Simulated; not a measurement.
# Eu2AgPb: results and run times by method

The system is a crystal of composition Eu2AgPb. A relaxation of cell and atoms at the r²SCAN level (4 atoms, 10×10×10 k mesh) took 10 min, on 1 thread of an Arm Neoverse V1.

Starting cell: 4 atoms, space group Fm-3m, edges of 5.520 Å, angles of 60°, 29.73 Å³ per atom. Relaxations of cell and atoms, run with an electronic-structure code. Further output: populations. Settings: a 10×10×10 k mesh; spin-polarised. Each one ran with 1 thread of an Arm Neoverse V1.
- PBE (plane waves to 420 eV with PAW): 4.5 min; relaxed volume 30.00 Å³/atom, no gap
- r²SCAN (plane waves to 500 eV with PAW): 10 min; relaxed volume 29.56 Å³/atom, no gap

No ratio is drawn from the two times, since the runs differ in settings.

The r²SCAN run was launched with `dft run input.yaml --threads 1 --pin off --max-ram 2560MiB --backend cpu --events-out ev --progress --plain --runs-dir out`.

Each time is the wall time of a single run on a host shared with other jobs, which makes it rough. The times of the program are those of a development build of December 2026. With spin, its times can include a search for a lower state. Some runs may not have reached the lowest state. The results hold for the settings shown, and need not be converged.
